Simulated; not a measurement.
# C2H4AlSi: results and run times by method

C2H4AlSi (SMILES [CH]1=C[SiH2][Al]1) has 8 atoms, and is taken here as neutral and with spin multiplicity 2. A run at the CCSD(T)/def2-SVP level (84 basis functions) needed 15 s, on 2 threads of an Intel Xeon at 2.5 GHz (Skylake/Cascade Lake). Every run below took under a minute.

Neighbour distances include: Al–Si 2.48 Å, Si–C 1.91 Å, Al–C 1.98 Å, C–C 1.36 Å. Single points, computed with an electronic-structure code. Settings: unrestricted. Hardware for each run: 2 threads of an Intel Xeon at 2.5 GHz (Skylake/Cascade Lake).
- PBE0 (def2-TZVPD, 196 functions; also forces): 17 s; energy −610.16857 hartree, dipole 0.76 D
- MP2 (def2-TZVPP, 202 functions; 12 frozen orbitals): 26 s; energy −609.37166 hartree, correlation energy −0.48554 hartree
- CCSD(T) (def2-SVP, 84 functions; 12 frozen orbitals): 15 s; energy −609.07178 hartree, correlation energy −0.45883 hartree

No ratio to PBE0/def2-TZVPD is drawn for MP2/def2-TZVPP or CCSD(T)/def2-SVP, since the runs differ in settings.

Another geometry was used too. Neighbour distances include: Al–Si 2.47 Å, Si–C 1.92 Å, Al–C 2.01 Å, C–C 1.34 Å. Single point, computed with an electronic-structure code. Settings: def2-SVP (84 functions); unrestricted; no search from other starts. r²SCAN-D4 took 4.5 s on 2 threads of an Intel Xeon at 2.5 GHz (Skylake/Cascade Lake). Result: energy −610.12598 hartree.

The CCSD(T)/def2-SVP run was launched with `dft run input.yaml --threads 2 --pin off --max-ram 4350MiB --events-out events.jsonl --progress --plain --runs-dir runs`.

Times are wall-clock times, each measured once on a host shared with other jobs, which makes it rough. The times of the program are those of a development build of December 2026. Unless noted, its times include a search for a lower state from other starts. The results hold for the settings shown, and need not be converged.
